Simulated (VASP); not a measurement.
# What PBE and r²SCAN cost for CrPdN2

The system is a crystal of composition CrPdN2. A run at the r²SCAN level (4 atoms, 12×12×6 k mesh) finished in 8.6 min in VASP, with 1 MPI rank on an AMD EPYC (Zen 5). Every run below took under ten minutes.

Cell: 4 atoms, space group P3m1, edges of 2.777, 2.777 and 6.206 Å, angles of 90°, 90° and 120°, 10.36 Å³ per atom. Single points with forces and stress, computed with VASP 6.6.1. Settings: a 12×12×6 k mesh; no spin polarisation.
- PBE (plane waves to 600 eV with PAW (Cr_pv, N, Pd)): 2.0 min with 1 MPI rank on an Intel Xeon; no gap, pressure 0.0 GPa, largest force 0.060 eV/Å
- r²SCAN (plane waves to 660 eV with PAW (Cr_pv, N, Pd); also fields on a grid): 8.6 min with 1 MPI rank on an AMD EPYC (Zen 5); no gap, pressure −4.1 GPa, largest force 0.224 eV/Å

No ratio is drawn from the two times, since the runs differ in hardware and settings. The time of r²SCAN includes a first step with PBE, which took 1.8 min.

Each step of the r²SCAN run was launched with `mpirun -np 1 vasp_std > vasp.out`.

Each time is the wall time of a single run on a host shared with other jobs, which makes it rough. The results hold for the settings shown, and need not be converged.
